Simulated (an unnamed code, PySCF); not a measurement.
# C4H8O3S at 5 levels of theory: results, times and hardware

C4H8O3S (SMILES CCC1COS(=O)O1) has 16 atoms, and is taken here as neutral and with spin multiplicity 1. A run at the CCSD(T)/def2-SVP level (156 basis functions) finished in 65 s in the unnamed code, on 4 threads of an Arm Neoverse V1.

Neighbour distances: S–O 1.43 to 1.68 Å, C–O 1.40 to 1.41 Å, C–C 1.52 to 1.54 Å, C–H 1.09 to 1.10 Å. TDDFT calculations with polarisability, computed with PySCF 2.14.0 (with in-house routines). Settings: density fitting. Hardware for each run: 1 thread of an Arm Neoverse V2.
- BP86 (MINI, 52 functions; 3 singlets and 5 triplets; Tamm–Dancoff): lowest singlet excitation 5.03 eV, HOMO–LUMO gap 4.51 eV
- PBE0 (def2-SVPD, 240 functions; 6 singlets and 2 triplets): lowest singlet excitation 5.98 eV, HOMO–LUMO gap 7.55 eV

Another geometry was used too. Neighbour distances: S–O 1.48 to 1.73 Å, C–O 1.43 to 1.45 Å, C–C 1.53 Å, C–H 1.11 Å. Single points, computed with the unnamed code. Each run used 4 threads of an Arm Neoverse V1.
- MP2 (def2-TZVPP, 371 functions; 12 frozen orbitals): 15 s; energy −779.93980 hartree, correlation energy −1.58672 hartree
- CCSD(T) (def2-SVP, 156 functions; 12 frozen orbitals): 65 s; energy −779.09147 hartree, correlation energy −1.36507 hartree

No ratio is drawn from the two times, since the runs differ in settings.

Neighbour distances: S–O 1.43 to 1.68 Å, C–O 1.40 to 1.41 Å, C–C 1.52 to 1.54 Å, C–H 1.09 to 1.10 Å. Single point, computed with the unnamed code. Settings: def2-SVP (156 functions); no search from other starts. r²SCAN-D4 took 2.5 s on 4 threads of an Arm Neoverse V1. Result: energy −780.40437 hartree.

The CCSD(T)/def2-SVP run was launched with `dft run input.yaml --threads 4 --pin off --max-ram 7830MiB --events-out events.jsonl --progress --plain --runs-dir runs`.

Times are wall-clock times, each measured once on a host shared with other jobs, which makes it rough. The times of the unnamed code are those of a development build of December 2026. Unless noted, its times include a search for a lower state from other starts. Results belong to these settings; their convergence is not shown here.
